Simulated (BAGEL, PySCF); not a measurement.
# AlCl3F: results and run times by method

AlCl3F has 5 atoms, and is taken here as neutral and with spin multiplicity 2. A run at the B2PLYP/def2-SVPD level (128 basis functions) needed 73 s in PySCF, on 1 thread of an Arm Neoverse V1.

Neighbour distances: Al–Cl 2.11 Å, Al–F 1.69 Å. Single point, run with PySCF 2.14.0. Settings: def2-SVPD (128 functions); unrestricted. B2PLYP (21 frozen orbitals) took 73 s on 1 thread of an Arm Neoverse V1. Result: energy −1721.86783 hartree.

The geometry is the same as above. Single point, run with BAGEL 1.2.2. Settings: 6-31G* (86 functions); restricted open-shell; density fitting with qzvpp-jkfit. HF took 16 s on 1 thread of an Arm Neoverse V2. Result: energy −1719.92011 hartree, dipole 2.22 D.

The B2PLYP/def2-SVPD run was launched with `OMP_NUM_THREADS=1 python calc.py`.

Each time is the wall time of a single run on a host shared with other jobs, which makes it rough. Results belong to these settings; their convergence is not shown here.
